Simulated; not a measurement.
# What r²SCAN and PBE0 cost for C2H2NSi

C2H2NSi (SMILES C=C=[N+]=[Si]) has 6 atoms, and is taken here with a charge of +1 and with spin multiplicity 3, which need not be its ground state. A run at the PBE0/def2-TZVPD level (172 basis functions) finished in 24 s, on 2 threads of an AMD EPYC (Zen 3). Every run below took under a minute.

Neighbour distances: Si–N 1.64 Å, C–N 1.23 Å, C–C 1.29 Å, C–H 1.09 Å. Single point, computed with an electronic-structure code. Settings: def2-TZVPD (172 functions); unrestricted. PBE0 took 24 s on 2 threads of an AMD EPYC (Zen 3). Result: energy −421.02832 hartree.

Another geometry was used too. Neighbour distances: Si–N 1.65 Å, C–N 1.23 Å, C–C 1.28 Å, C–H 1.08 Å. Single point, computed with an electronic-structure code. Settings: def2-SVP (70 functions); unrestricted; no search from other starts. r²SCAN-D4 took 5.1 s on 2 threads of an AMD EPYC (Zen 3). Result: energy −420.95508 hartree.

The PBE0/def2-TZVPD run was launched with `dft run input.yaml --threads 2 --pin off --max-ram 4350MiB --events-out events.jsonl --progress --plain --runs-dir runs`.

Each time is the wall time of a single run on a shared host, where other jobs can slow it. The program was a development build of December 2026, and later builds may differ in speed. Unless noted, its times include a search for a lower state from other starts. The results hold for the settings shown, and need not be converged.
